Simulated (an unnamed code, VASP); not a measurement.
# The cost of calculations on Al3BAs4

The system is a crystal of composition Al3BAs4. A run at the HSE06 level (8 atoms, 4×4×2 k mesh) needed 4.4 min in the unnamed code, on 4 threads of an AMD EPYC (Zen 3).

Cell: 8 atoms, space group Cm, edges of 6.693, 6.693 and 6.736 Å, angles of 99.1°, 99.1° and 33.4°, 20.47 Å³ per atom. Single points with forces, stress and bands on a path, computed with the unnamed code. Settings: no spin polarisation. Each one ran with 4 threads of an AMD EPYC (Zen 3).

| Method | Basis | k mesh | Gap (eV) | Pressure (GPa) | Largest force (eV/Å) | Wall time | Notes |
| --- | --- | --- | --- | --- | --- | --- | --- |
| PBE | PAW, 420 eV | 8×8×4 | 0.82 | 1.8 | 0.146 | 36 s | also fields on a grid |
| r²SCAN | PAW, 500 eV | 8×8×4 | 1.08 | 0.0 | 0.003 | 48 s | also fields on a grid |
| HSE06 | PAW, 420 eV | 4×4×2 | 1.52 | −0.1 | 0.122 | 4.4 min |  |
| PBE0 | PAW, 420 eV | 4×4×2 | 2.19 | −0.2 | 0.120 | 4.2 min | also fields on a grid |

No ratio to PBE is drawn for r²SCAN, HSE06 or PBE0, since the runs differ in settings.

The cell is the same as above. Single points with forces and stress, run with VASP 6.6.1. Settings: no spin polarisation.

| Method | Basis | k mesh | Gap (eV) | Pressure (GPa) | Largest force (eV/Å) |
| --- | --- | --- | --- | --- | --- |
| PBE | PAW (Al, As, B), 500 eV | 8×8×4 | 0.82 | 2.1 | 0.141 |
| r²SCAN | PAW (Al, As, B), 550 eV | 6×6×4 | 1.07 | 0.0 | 0.020 |
| HSE06 | PAW (Al, As, B), 420 eV | 4×4×2 | 1.52 | −0.4 | 0.105 |

Starting cell: 8 atoms, space group Cm, edges of 6.745, 6.745 and 6.787 Å, angles of 99.1°, 99.1° and 33.4°, 20.94 Å³ per atom. Relaxation of cell and atoms, run with the unnamed code. Settings: plane waves to 500 eV with PAW; a 6×6×4 k mesh; no spin polarisation. r²SCAN took 85 s on 4 threads of an AMD EPYC (Zen 3). Result: relaxed volume 20.47 Å³/atom, gap 1.08 eV.

The HSE06 (unnamed code) run was launched with `dft run input.yaml --threads 4 --pin off --max-ram 6451MiB --backend cpu --events-out ev --progress --plain --runs-dir out`.

Each time is the wall time of a single run on a host shared with other jobs, which makes it rough. The times of the unnamed code are those of a development build of December 2026. Gaps are read on the k mesh, which can miss the band edges. The results hold for the settings shown, and need not be converged.
